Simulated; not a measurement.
# What PBE and CCSDT(Q) cost for GaGeSiH

GaGeSiH has 4 atoms, and is taken here as neutral and with spin multiplicity 5, which need not be its ground state. A run at the CCSDT(Q)/cc-pVDZ level (77 basis functions) finished in 4.4 min, on 1 thread of an Intel Xeon at 2.5 GHz. Every run below took under five minutes.

Neighbour distances: Ga–Ge 2.42 Å, Ga–Si 2.40 Å, Si–H 1.53 Å. Single points, run with an electronic-structure code. Settings: cc-pVDZ (77 functions); unrestricted. Each one ran with 1 thread of an Intel Xeon at 2.5 GHz.

| Method | Energy (hartree) | Correlation energy (hartree) | Wall time | Notes |
| --- | --- | --- | --- | --- |
| PBE | −4291.03532 | – | 12 s |  |
| r²SCAN | −4291.73180 | – | 24 s |  |
| HF | −4287.98939 | – | 34 s |  |
| B3LYP | −4291.89644 | – | 15 s |  |
| HSE06 | −4291.14366 | – | 18 s |  |
| ωB97M-V | −4291.53502 | – | 54 s |  |
| B2PLYP | −4290.81737 | – | 20 s | 33 frozen orbitals |
| MP2 | −4288.16278 | −0.17353 | 45 s | 33 frozen orbitals; density fitting |
| RPA@PBE | −4288.30883 | −0.36540 | 16 s | 33 frozen orbitals |
| CCSD(T) | −4288.21609 | −0.22669 | 70 s | 33 frozen orbitals |
| CCSDT(Q) | −4288.21929 | −0.22989 | 4.4 min | 33 frozen orbitals |

No ratio to PBE is drawn for the higher levels, because of different settings or searches for a lower state. CCSDT(Q) lies 3.20 millihartree below CCSD(T). A busy host probably lengthened the runs of HF and CCSD(T).

The CCSDT(Q) run was launched with `dft run in.yaml --threads 1 --pin off --events-out ev --progress --plain --max-ram 2393MiB`.

Each time is the wall time of a single run on a host shared with other jobs, which makes it rough. The program was a development build of December 2026, and later builds may differ in speed. Unless noted, its times include a search for a lower state from other starts. Results belong to these settings; their convergence is not shown here.
